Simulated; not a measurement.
# How long does r²SCAN take for C2H5NaSi?

C2H5NaSi (SMILES C=[C]([Na])[SiH3]) has 9 atoms, and is taken here as neutral and with spin multiplicity 1. A run at the r²SCAN-D4/def2-SVP level (86 basis functions) took 2.0 s, on 2 threads of an Arm Neoverse V1. Every run below took under ten seconds.

Neighbour distances include: Si–C 1.86 Å, Na–C 2.33 Å, C–C 1.33 Å, Si–H 1.47 to 1.48 Å. Single points, run with an electronic-structure code. Each run used 2 threads of an Arm Neoverse V1.
- r²SCAN-D4 (def2-SVP, 86 functions; no search from other starts): 2.0 s; energy −530.62325 hartree
- HF (STO-3G, 33 functions): 0.12 s; energy −523.07822 hartree

No ratio is drawn from the two times, since the runs differ in settings.

The r²SCAN-D4/def2-SVP run was launched with `dft run input.yaml --threads 2 --pin off --max-ram 4350MiB --events-out events.jsonl --progress --plain --runs-dir runs`.

Each time is the wall time of a single run on a shared host, where other jobs can slow it. The times of the program are those of a development build of December 2026. Unless noted, its times include a search for a lower state from other starts. Results belong to these settings; their convergence is not shown here.
